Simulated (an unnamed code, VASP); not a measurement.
Timings for SnGeCl2: PBE, HSE06 and more

The system is a slab of composition SnGeCl2. A run at the HSE06 level (4 atoms, 6×6×1 k mesh) took 3.9 min in the unnamed code, on 4 threads of an Intel Xeon 6975P-C (Granite Rapids).

Cell: 4 atoms, edges of 4.463, 4.463 and 34.361 Å, angles of 90°, 90° and 120°. Single points with forces, stress and bands on a path, computed with the unnamed code. Settings: a 6×6×1 k mesh; no spin polarisation.

Method  Basis        Gap (eV)  Largest force (eV/Å)  Wall time  Hardware
PBE     PAW, 420 eV  none      0.315                 3.5 s      4 threads, Intel Xeon 6975P-C (Granite Rapids)
r²SCAN  PAW, 500 eV  0.12      0.001                 9.2 s      4 threads, Intel Xeon 6975P-C (Granite Rapids)
HSE06   PAW, 420 eV  0.51      0.103                 3.9 min    4 threads, Intel Xeon 6975P-C (Granite Rapids)
PBE0    PAW, 420 eV  1.07      0.107                 4.9 min    4 threads, Arm Neoverse V2

With matching settings and hardware, HSE06 took about 68 times as long as PBE. No ratio to PBE is drawn for r²SCAN or PBE0, since the runs differ in hardware or settings. HSE06 gives a gap of 0.51 eV where PBE gives none.

The cell is the same as above. Single points with forces and stress, run with VASP 6.6.1. Settings: a 6×6×1 k mesh; no spin polarisation.

Method  Basis                         Gap (eV)  Largest force (eV/Å)
PBE     PAW (Cl, Ge_d, Sn_d), 410 eV  none      0.277
r²SCAN  PAW (Cl, Ge_d, Sn_d), 450 eV  0.12      0.017
HSE06   PAW (Cl, Ge_d, Sn_d), 410 eV  0.52      0.125

HSE06 gives a gap of 0.52 eV where PBE gives none.

Another structure of this composition, at the start: 4 atoms, edges of 4.599, 4.599 and 34.361 Å, angles of 90°, 90° and 120°. Relaxations of the atoms and part of the cell, computed with the unnamed code. Settings: a 6×6×1 k mesh; no spin polarisation. Each one ran with 4 threads of an Arm Neoverse V2.

Method  Basis        Gap (eV)  Wall time  Notes
LDA     PAW, 420 eV  none      21 s       also fields on a grid
r²SCAN  PAW, 500 eV  0.12      74 s

No cost ratio is given, since the runs differ in settings.

The HSE06 (unnamed code) run was launched with:
    dft run input.yaml --threads 4 --pin off --max-ram 5529MiB --backend cpu --events-out ev --progress --plain --runs-dir out

Times are wall-clock times, each measured once on a host shared with other jobs, which makes it rough. The unnamed code was a development build of December 2026, and later builds may differ in speed. Gaps lie between the cell's highest filled and lowest empty level on the k mesh. The results hold for the settings shown, and need not be converged.
